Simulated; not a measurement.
# Timings for NbN2H5O2: LDA, CCSD(T) and more

NbN2H5O2 (SMILES [NH2][Nb]([NH2])(=[O])[OH]) has 10 atoms, and is taken here as neutral and with spin multiplicity 1. A run at the CCSD(T)/def2-TZVPP level (250 basis functions) took 4.2 min, on 4 threads of an Arm Neoverse V2.

Neighbour distances: Nb–O 1.70 to 1.91 Å, Nb–N 1.98 Å, O–H 0.96 Å, N–H 1.01 Å. Single points, computed with an electronic-structure code. Settings: core potential. Each run used 4 threads of an Arm Neoverse V2.

| Method | Basis | Energy (hartree) | Correlation energy (hartree) | HOMO–LUMO gap (eV) | Dipole (D) | Wall time | Notes |
| --- | --- | --- | --- | --- | --- | --- | --- |
| LDA | def2-TZVPP (250 functions) | −318.18509 | – | 4.60 | – | 1.2 s |  |
| revPBE-D4 | def2-TZVPP (250 functions) | −320.26265 | – | 4.61 | – | 2.0 s |  |
| B97M-V | def2-TZVPP (250 functions) | −320.20801 | – | 5.15 | – | 8.5 s |  |
| r²SCAN-D4 | def2-TZVPP (250 functions) | −320.17255 | – | 5.06 | 4.52 | 4.7 s | also forces |
| BHLYP-D4 | def2-TZVPP (250 functions) | −320.00704 | – | 8.76 | – | 2.6 s |  |
| HSE06-D4 | def2-TZVPP (250 functions) | −319.95194 | – | 6.05 | – | 2.6 s |  |
| PBE0-D4 | def2-TZVPP (250 functions) | −319.96536 | – | 6.83 | – | 2.5 s |  |
| B2PLYP | def2-TZVPP (250 functions) | −320.00660 | – | – | – | 5.5 s | 4 frozen orbitals |
| MP2 | def2-QZVPP (459 functions) | −319.72429 | −1.51283 | – | – | 15 s | 4 frozen orbitals |
| RPA@PBE | def2-TZVPP (250 functions) | −320.18026 | −2.06957 | – | – | 5.5 s | 4 frozen orbitals |
| CCSD(T) | def2-TZVPP (250 functions) | −319.63543 | −1.44101 | – | – | 4.2 min | 4 frozen orbitals |

On like hardware and at like settings, B2PLYP/def2-TZVPP took about 4.6 times as long as LDA/def2-TZVPP, RPA@PBE/def2-TZVPP about 4.6 times and CCSD(T)/def2-TZVPP about 210 times. No ratio to LDA/def2-TZVPP is drawn for r²SCAN-D4/def2-TZVPP or MP2/def2-QZVPP, since the runs differ in settings.

The CCSD(T)/def2-TZVPP run was launched with `dft run in.yaml --threads 4 --pin off --events-out ev --progress --plain --max-ram 10444MiB`.

Each time is the wall time of a single run on a host shared with other jobs, which makes it rough. The times of the program are those of a development build of December 2026. Unless noted, its times include a search for a lower state from other starts. The results hold for the settings shown, and need not be converged.
